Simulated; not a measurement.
# What r²SCAN and CCSD(T) cost for CH9FO2Si3

CH9FO2Si3 (SMILES CO[SiH2][SiH](F)O[SiH3]) has 16 atoms, and is taken here as neutral and with spin multiplicity 1. A run at the CCSD(T)/def2-SVP level (155 basis functions) needed 40 s, on 4 threads of an Arm Neoverse V1. Every run below took under a minute.

Neighbour distances include: Si–Si 2.36 Å, Si–F 1.63 Å, Si–O 1.65 to 1.68 Å, C–O 1.41 Å. Single points, computed with an electronic-structure code. Each run used 4 threads of an Arm Neoverse V1.
- MP2 (def2-TZVPP, 376 functions; 19 frozen orbitals): 12 s; energy −1160.68587 hartree, correlation energy −1.25797 hartree
- CCSD(T) (def2-SVP, 155 functions; 19 frozen orbitals): 40 s; energy −1159.81832 hartree, correlation energy −1.07811 hartree

No cost ratio is given, since the runs differ in settings.

Another geometry was used too. Neighbour distances include: Si–Si 2.27 Å, Si–F 1.62 Å, Si–O 1.61 to 1.62 Å, C–O 1.39 Å. Single point, computed with an electronic-structure code. Settings: def2-SVP (155 functions); no search from other starts. r²SCAN-D4 took 2.7 s on 4 threads of an Arm Neoverse V1. Result: energy −1161.70597 hartree.

The CCSD(T)/def2-SVP run was launched with `dft run input.yaml --threads 4 --pin off --max-ram 7830MiB --events-out events.jsonl --progress --plain --runs-dir runs`.

Times are wall-clock times, each measured once on a host shared with other jobs, which makes it rough. The times of the program are those of a development build of December 2026. Unless noted, its times include a search for a lower state from other starts. The results hold for the settings shown, and need not be converged.
